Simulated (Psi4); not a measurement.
# C2HFN at 3 levels of theory: results, times and hardware

C2HFN has 5 atoms, and is taken here as neutral and with spin multiplicity 2. A run at the CCSD/aug-cc-pVDZ level (101 basis functions) needed 2.1 min in Psi4, on 1 thread of an Intel Xeon Platinum 8488C (Sapphire Rapids). Every run below took under five minutes.

Neighbour distances: C–F 1.24 Å, C–N 1.33 to 1.34 Å, C–C 1.37 Å, C–H 1.08 Å. Single points, computed with Psi4 1.11. Settings: aug-cc-pVDZ (101 functions); unrestricted.
- BLYP (also forces): 25 s on 1 thread of an Intel Xeon 6975P-C (Granite Rapids); energy −231.19618 hartree, dipole 1.99 D
- SVWN5 (also forces): 18 s on 1 thread of an Intel Xeon 6975P-C (Granite Rapids); energy −229.47106 hartree, dipole 2.03 D
- CCSD (4 frozen orbitals): 2.1 min on 1 thread of an Intel Xeon Platinum 8488C (Sapphire Rapids); energy −230.66862 hartree, correlation energy −0.61237 hartree

No ratio to BLYP is drawn for CCSD, since the runs differ in hardware and settings.

The CCSD run was launched with `psi4 --qcschema job.json -n 1 --memory 1600MB`.

Times are wall-clock times, each measured once on a host shared with other jobs, which makes it rough. Results belong to these settings; their convergence is not shown here.
